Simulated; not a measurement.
# What PBEsol and HSE06 cost for Ga95SbN96

The system is a supercell of composition Ga95SbN96. A run at the HSE06 level (192 atoms, 1×1×1 shifted k mesh) needed 3.9 min, on one NVIDIA GB200 GPU and 8 threads of an Arm Neoverse V2. Every run below took under five minutes.

Cell: 192 atoms, edges of 12.731, 16.538 and 10.371 Å, angles of 90°, 11.37 Å³ per atom. Single point with forces, populations and analysis of states, computed with an electronic-structure code. Settings: plane waves to 420 eV with PAW; a 1×1×1 shifted k mesh; no spin polarisation; symmetry off. HSE06 took 3.9 min on one NVIDIA GB200 GPU and 8 threads of an Arm Neoverse V2. Result: gap 1.58 eV, largest force 0.204 eV/Å.

Starting cell: 192 atoms, edges of 12.731, 16.538 and 10.371 Å, angles of 90°, 11.37 Å³ per atom. Its atoms' positions may differ from those above. Relaxation of the atoms, computed with an electronic-structure code. Further output: populations. Settings: plane waves to 420 eV with PAW; a 1×1×1 shifted k mesh; no spin polarisation; symmetry off. PBEsol took 15 s on one NVIDIA GB200 GPU and 8 threads of an Arm Neoverse V2. Result: gap 0.85 eV.

The HSE06 run was launched with `dft run in.yaml --threads 8 --pin off --max-ram 118750MiB --runs-dir r --events-out ev --progress --plain --backend cuda --devices 0, --max-vram 170GiB`.

Each time is the wall time of a single run on a shared host, where other jobs can slow it. Other jobs may have used the GPU too. The times of the program are those of a development build of December 2026. Gaps lie between the cell's highest filled and lowest empty level on the k mesh. The results hold for the settings shown, and need not be converged.
